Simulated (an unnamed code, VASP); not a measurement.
# Zr2O: PBEsol and r²SCAN

The system is a crystal of composition Zr2O. A relaxation of cell and atoms at the r²SCAN level (6 atoms, 12×12×4 k mesh) took 2.5 min in the unnamed code, on 1 thread of a virtual AMD Turin (Zen 5).

Starting cell: 6 atoms, space group P6_3/mmc, edges of 3.203, 3.203 and 10.984 Å, angles of 90°, 90° and 120°, 16.26 Å³ per atom. Relaxation of cell and atoms, run with the unnamed code. Settings: plane waves to 500 eV with PAW; a 12×12×4 k mesh; no spin polarisation. r²SCAN took 2.5 min on 1 thread of a virtual AMD Turin (Zen 5). Result: relaxed volume 16.26 Å³/atom, no gap.

Starting cell: 6 atoms, space group P6_3/mmc, edges of 3.173, 3.173 and 10.911 Å, angles of 90°, 90° and 120°, 15.85 Å³ per atom. Relaxation of cell and atoms, computed with VASP 6.6.1. Settings: plane waves to 600 eV with PAW (O, Zr_sv); a 12×12×4 k mesh; no spin polarisation. PBEsol result: relaxed volume 15.88 Å³/atom, no gap.

A busy host probably lengthened the run of PBEsol.

The r²SCAN run was launched with `dft run input.yaml --threads 1 --pin off --max-ram 2560MiB --backend cpu --events-out ev --progress --plain --runs-dir out`.

Times are wall-clock times, each measured once on a shared host, where other jobs can slow it. The times of the unnamed code are those of a development build of December 2026. The results hold for the settings shown, and need not be converged.
